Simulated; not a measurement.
# SiPNH2O at 2 levels of theory: results, times and hardware

SiPNH2O (SMILES N=[PH]=[Si]=O) has 6 atoms, and is taken here as neutral and with spin multiplicity 1. A run at the r²SCAN-D4/def2-SVP level (74 basis functions) needed 3.6 s, on 1 thread of an AMD EPYC (Zen 3). Every run below took under ten seconds.

Neighbour distances include: Si–P 2.32 Å, P–N 1.56 Å, Si–O 1.50 Å, P–H 1.42 Å. Single points, computed with an electronic-structure code. Each run used 1 thread of an AMD EPYC (Zen 3).
- r²SCAN-D4 (def2-SVP, 74 functions; no search from other starts): 3.6 s; energy −761.54081 hartree
- HF (STO-3G, 30 functions): 0.81 s; energy −751.09670 hartree

No ratio is drawn from the two times, since the runs differ in settings.

The r²SCAN-D4/def2-SVP run was launched with `dft run input.yaml --threads 1 --pin off --max-ram 2610MiB --events-out events.jsonl --progress --plain --runs-dir runs`.

Times are wall-clock times, each measured once on a shared host, where other jobs can slow it. The times of the program are those of a development build of December 2026. Unless noted, its times include a search for a lower state from other starts. Results belong to these settings; their convergence is not shown here.
